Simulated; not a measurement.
# C2H7Si at 6 levels of theory: results, times and hardware

C2H7Si has 10 atoms, and is taken here with a charge of −1 and with spin multiplicity 1. A run at the CCSD(T)/def2-TZVPPD level (241 basis functions) took 2.3 min, on 2 threads of an Intel Xeon 6975P-C (Granite Rapids).

Neighbour distances: Si–C 1.77 Å, C–C 1.50 Å, Si–H 1.51 to 1.55 Å, C–H 1.09 to 1.11 Å. Single points, computed with an electronic-structure code. Settings: def2-TZVPPD (241 functions).

| Method | Energy (hartree) | Correlation energy (hartree) | HOMO–LUMO gap (eV) | Wall time | Hardware | Notes |
| --- | --- | --- | --- | --- | --- | --- |
| PBE-D4 | −369.65085 | – | – | 3.3 s | 2 threads, Arm Neoverse V2 |  |
| r²SCAN-D4 | −369.83451 | – | – | 7.0 s | 2 threads, Arm Neoverse V2 |  |
| B3LYP-D4 | −369.95962 | – | – | 4.5 s | 2 threads, Arm Neoverse V2 |  |
| PBE0-D4 | −369.69313 | – | 3.25 | 4.1 s | 2 threads, Arm Neoverse V2 |  |
| ωB97M-V | −369.83257 | – | – | 15 s | 2 threads, Arm Neoverse V2 |  |
| CCSD(T) | −369.28644 | −0.57543 | – | 2.3 min | 2 threads, Intel Xeon 6975P-C (Granite Rapids) | 7 frozen orbitals |

With matching settings and hardware, r²SCAN-D4 took about 2.1 times as long as PBE-D4, and ωB97M-V about 4.4 times. No ratio to PBE-D4 is drawn for CCSD(T), since the runs differ in hardware. The highest filled level lies above zero in at least one run, where the extra charge is then held only by the finite basis.

The CCSD(T) run was launched with `dft run in.yaml --threads 2 --pin off --events-out ev --progress --plain --max-ram 4352MiB`.

Times are wall-clock times, each measured once on a host shared with other jobs, which makes it rough. The program was a development build of December 2026, and later builds may differ in speed. Unless noted, its times include a search for a lower state from other starts. The results hold for the settings shown, and need not be converged.
